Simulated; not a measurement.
# How long does r²SCAN take for C2H5BrGe?

C2H5BrGe has 9 atoms, and is taken here as neutral and with spin multiplicity 1. A run at the r²SCAN-D4/def2-SVP level (117 basis functions) needed 2.6 s, on 2 threads of an Arm Neoverse V1. Every run below took under ten seconds.

Neighbour distances: Ge–Br 2.34 Å, C–C 1.34 Å, Ge–H 1.67 Å, C–H 1.08 Å. No bond of normal length joins C2H4 and GeHBr, which come within 2.58 Å. Single points, run with an electronic-structure code. Each one ran with 2 threads of an Arm Neoverse V1.

| Method | Basis | Energy (hartree) | Wall time | Notes |
| --- | --- | --- | --- | --- |
| r²SCAN-D4 | def2-SVP (117 functions) | −4729.67550 | 2.6 s | no search from other starts |
| HF | STO-3G (51 functions) | −4674.06835 | 0.34 s |  |

No cost ratio is given, since the runs differ in settings.

The r²SCAN-D4/def2-SVP run was launched with `dft run input.yaml --threads 2 --pin off --max-ram 4350MiB --events-out events.jsonl --progress --plain --runs-dir runs`.

Each time is the wall time of a single run on a host shared with other jobs, which makes it rough. The times of the program are those of a development build of December 2026. Unless noted, its times include a search for a lower state from other starts. The results hold for the settings shown, and need not be converged.
